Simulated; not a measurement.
# C2H8GaNSi: results and run times by method

C2H8GaNSi (SMILES C[N]1C[SiH2][GaH]1) has 13 atoms, and is taken here as neutral and with spin multiplicity 1. A run at the CCSD(T)/def2-TZVPP level (295 basis functions) needed 4.2 s, on one NVIDIA H100 GPU and 2 threads of an AMD EPYC 7R13 (Zen 3). Every run below took under ten seconds.

Neighbour distances include: Ga–Si 2.38 Å, Ga–N 1.85 Å, Si–C 1.91 Å, C–N 1.43 to 1.46 Å. Single points, computed with an electronic-structure code. Each one ran with one NVIDIA H100 GPU and 2 threads of an AMD EPYC 7R13 (Zen 3).

| Method | Basis | Energy (hartree) | Correlation energy (hartree) | HOMO–LUMO gap (eV) | Dipole (D) | Wall time | Notes |
| --- | --- | --- | --- | --- | --- | --- | --- |
| PBE-D4 | def2-TZVPP (295 functions) | −2349.55735 | – | 3.34 | 0.90 | 2.0 s | also forces |
| r²SCAN-D4 | def2-TZVPP (295 functions) | −2350.05153 | – | 3.68 | 0.81 | 2.5 s | also forces |
| PBE0-D4 | def2-TZVPP (295 functions) | −2349.63902 | – | 5.18 | – | 1.7 s |  |
| ωB97M-V | def2-TZVPP (295 functions) | −2349.96733 | – | 9.10 | 0.54 | 3.6 s | also forces |
| ωB97X-V | def2-TZVPP (295 functions) | −2349.90396 | – | 9.34 | – | 2.6 s |  |
| B2PLYP | def2-TZVPP (295 functions) | −2349.55755 | – | – | – | 2.0 s | 17 frozen orbitals |
| MP2 | def2-QZVPP (570 functions) | −2348.31449 | −1.20457 | – | – | 5.5 s | 17 frozen orbitals |
| CCSD(T) | def2-TZVPP (295 functions) | −2348.04850 | −0.99391 | – | – | 4.2 s | 17 frozen orbitals |

No ratio to PBE-D4/def2-TZVPP is drawn for the higher levels, because of different settings or a GPU on a shared host.

The CCSD(T)/def2-TZVPP run was launched with `dft run in.yaml --threads 2 --pin off --events-out ev --progress --plain --max-ram 22528MiB --backend cuda --devices 0, --max-vram 18GiB`.

Each time is the wall time of a single run on a host shared with other jobs, which makes it rough. Other jobs may have used the GPU too. The program was a development build of December 2026, and later builds may differ in speed. Unless noted, its times include a search for a lower state from other starts. The results hold for the settings shown, and need not be converged.
